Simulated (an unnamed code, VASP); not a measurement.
Timings for LuBi: PBE, HSE06 and more

The system is a crystal of composition LuBi. A run at the HSE06 level (4 atoms, 2×2×2 k mesh) needed 22 min in VASP, with 1 MPI rank on an Intel Xeon Platinum 8559C (Emerald Rapids).

Cell: 4 atoms, space group P6_3/mmc, edges of 5.256, 5.256 and 6.140 Å, angles of 90°, 90° and 120°, 36.72 Å³ per atom. Single points with forces and stress, run with VASP 6.6.1. Settings: no spin polarisation.

Method  Basis                   k mesh  Gap (eV)  Pressure (GPa)  Wall time  Hardware                                                 Notes
PBE     PAW (Bi_d, Lu), 520 eV  6×6×4   none      1.0             10 min     1 MPI rank, Intel Xeon Platinum 8488C (Sapphire Rapids)
r²SCAN  PAW (Bi_d, Lu), 660 eV  6×6×2   none      0.3             9.4 min    1 MPI rank, AMD EPYC (Zen 5)                             also fields on a grid
HSE06   PAW (Bi_d, Lu), 520 eV  2×2×2   –         1.5             22 min     1 MPI rank, Intel Xeon Platinum 8559C (Emerald Rapids)

No ratio to PBE is drawn for r²SCAN or HSE06, since the runs differ in hardware and settings. The times of r²SCAN and HSE06 include a first step with PBE, which took 2.1 min and 26 s.

Starting cell: 4 atoms, space group P6_3/mmc, edges of 5.216, 5.216 and 6.075 Å, angles of 90°, 90° and 120°, 35.78 Å³ per atom. Relaxation of cell and atoms, run with the unnamed code. Settings: plane waves to 500 eV with PAW; a 6×6×4 k mesh; no spin polarisation; r²SCAN+rVV10. Result: relaxed volume 36.13 Å³/atom, no gap.

Each step of the HSE06 run was launched with:
    mpirun -np 1 vasp_std > vasp.out

Each time is the wall time of a single run on a host shared with other jobs, which makes it rough. The 6×6×2 mesh is coarse, and a denser one would cost more. Results belong to these settings; their convergence is not shown here.
